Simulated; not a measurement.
# Ga3Cl6 at 3 levels of theory: results, times and hardware

Ga3Cl6 has 9 atoms, and is taken here with a charge of +1 and with spin multiplicity 1. A run at the PBE0-D4/def2-TZVP level (366 basis functions) took 15 s, on 4 threads of an Intel Xeon 6975P-C (Granite Rapids), building on an earlier run.

Neighbour distances: Ga–Ga 2.51 Å, Ga–Cl 2.11 to 2.48 Å. Single points, computed with an electronic-structure code. Settings: def2-TZVP (366 functions); no search from other starts; started from an earlier run. Each run used 4 threads of an Intel Xeon 6975P-C (Granite Rapids).
- PBE-D4 (also forces): 5.5 s; energy −8533.97728 hartree, HOMO–LUMO gap 3.70 eV
- r²SCAN-D4: 8.5 s; energy −8535.75382 hartree, HOMO–LUMO gap 4.25 eV
- PBE0-D4: 15 s; energy −8534.30954 hartree, HOMO–LUMO gap 5.80 eV

No ratio to PBE-D4 is drawn for r²SCAN-D4 or PBE0-D4, since the runs differ in settings.

The PBE0-D4 run was launched with `dft run in.yaml --threads 4 --pin off --events-out ev --progress --plain --max-ram 6963MiB`.

Each time is the wall time of a single run on a host shared with other jobs, which makes it rough. The times of the program are those of a development build of December 2026. Results belong to these settings; their convergence is not shown here.
